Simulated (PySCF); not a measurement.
# DyI2: results and run times by method

DyI2 has 3 atoms, and is taken here as neutral and with spin multiplicity 1. A run at the ωB97X level (83 basis functions) needed 4.6 s in PySCF, on 2 threads of an Arm Neoverse V2, building on an earlier run. Every run below took under ten seconds.

Neighbour distances: Dy–I 2.98 Å. Single points with forces, run with PySCF 2.14.0. Settings: Dy lcecp-0-SVP with ECP56, I def2-SVP with ECP28 (83 functions); density fitting; 10 f electrons in the core, outside the multiplicity; started from an earlier run. Each run used 2 threads of an Arm Neoverse V2.

| Method | Energy (hartree) | HOMO–LUMO gap (eV) | Dipole (D) | Wall time |
| --- | --- | --- | --- | --- |
| r²SCAN | −626.74072 | 3.65 | 0.03 | 3.7 s |
| ωB97X | −626.60317 | 8.41 | 0.03 | 4.6 s |

No cost ratio is given, because of a start from an earlier run.

The ωB97X run was launched with `OMP_NUM_THREADS=2 python run.py`.

Times are wall-clock times, each measured once on a host shared with other jobs, which makes it rough. Results belong to these settings; their convergence is not shown here.
